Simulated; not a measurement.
# C6H9FN: results and run times by method

C6H9FN (SMILES C#CC(CF)[N+](=C)C) has 17 atoms, and is taken here with a charge of +1 and with spin multiplicity 1. A run at the r²SCAN-D4/def2-SVP level (157 basis functions) took 2.2 s, on 4 threads of an Arm Neoverse V2. Every run below took under ten seconds.

Neighbour distances: C–F 1.36 Å, C–N 1.27 to 1.47 Å, C–C 1.20 to 1.55 Å, C–H 1.05 to 1.10 Å. Single points, run with an electronic-structure code. Each one ran with 4 threads of an Arm Neoverse V2.

| Method | Basis | Energy (hartree) | Wall time | Notes |
| --- | --- | --- | --- | --- |
| r²SCAN-D4 | def2-SVP (157 functions) | −387.78452 | 2.2 s | no search from other starts |
| HF | STO-3G (49 functions) | −381.15648 | 0.20 s |  |

No cost ratio is given, since the runs differ in settings.

The r²SCAN-D4/def2-SVP run was launched with `dft run input.yaml --threads 4 --pin off --max-ram 7830MiB --events-out events.jsonl --progress --plain --runs-dir runs`.

Each time is the wall time of a single run on a shared host, where other jobs can slow it. The program was a development build of December 2026, and later builds may differ in speed. Unless noted, its times include a search for a lower state from other starts. The results hold for the settings shown, and need not be converged.
